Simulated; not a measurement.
# C4H4Sn at 3 levels of theory: results, times and hardware

C4H4Sn has 9 atoms, and is taken here as neutral and with spin multiplicity 1. A run at the CCSD(T)/def2-SVP level (102 basis functions) needed 14 s, on 2 threads of an AMD EPYC 7R43 (Zen 3). Every run below took under a minute.

Neighbour distances: Sn–C 2.01 Å, C–C 1.21 to 1.51 Å, C–H 1.07 to 1.11 Å. Single points, computed with an electronic-structure code. Settings: core potential. Hardware for each run: 2 threads of an AMD EPYC 7R43 (Zen 3).

| Method | Basis | Energy (hartree) | Correlation energy (hartree) | Wall time | Notes |
| --- | --- | --- | --- | --- | --- |
| MP2 | def2-TZVPP (230 functions) | −368.01416 | −0.94487 | 9.0 s | 8 frozen orbitals |
| CCSD(T) | def2-SVP (102 functions) | −367.57937 | −0.68879 | 14 s | 8 frozen orbitals |

No cost ratio is given, since the runs differ in settings.

Another geometry was used too. Neighbour distances: Sn–C 2.03 Å, C–C 1.20 to 1.52 Å, C–H 1.05 to 1.10 Å. Single point, computed with an electronic-structure code. Settings: def2-SVP (102 functions); no search from other starts; core potential. r²SCAN-D4 took 2.6 s on 2 threads of an AMD EPYC 7R43 (Zen 3). Result: energy −368.85270 hartree, HOMO–LUMO gap 1.49 eV.

The CCSD(T)/def2-SVP run was launched with `dft run input.yaml --threads 2 --pin off --max-ram 5220MiB --events-out events.jsonl --progress --plain --runs-dir runs`.

Times are wall-clock times, each measured once on a host shared with other jobs, which makes it rough. The program was a development build of December 2026, and later builds may differ in speed. Unless noted, its times include a search for a lower state from other starts. The results hold for the settings shown, and need not be converged.
